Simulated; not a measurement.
# What PBE and PBE0 cost for C8H11IS

C8H11IS (SMILES C[S+](C)c1ccccc1.[I-]) has 21 atoms, and is taken here as neutral and with spin multiplicity 3, which need not be its ground state. A run at the PBE0-D4/def2-TZVP level (401 basis functions) took 7.6 min, on 4 threads of an Arm Neoverse V2.

Neighbour distances: C–S 1.80 to 1.82 Å, C–C 1.39 to 1.40 Å, C–H 1.09 to 1.10 Å. No bond of normal length joins C8H11S and I, which come within 2.78 Å. Single points, run with an electronic-structure code. Settings: def2-TZVP (401 functions); unrestricted; no search from other starts; core potential. Each run used 4 threads of an Arm Neoverse V2.

| Method | Energy (hartree) | Wall time | Notes |
| --- | --- | --- | --- |
| PBE-D4 | −1006.77734 | 49 s | started from an earlier run |
| PBE0-D4 | −1006.85923 | 7.6 min |  |

No ratio is drawn from the two times, since the runs differ in settings.

The PBE0-D4 run was launched with `dft run in.yaml --threads 4 --pin off --events-out ev --progress --plain --max-ram 9574MiB`.

Each time is the wall time of a single run on a host shared with other jobs, which makes it rough. The times of the program are those of a development build of December 2026. The results hold for the settings shown, and need not be converged.
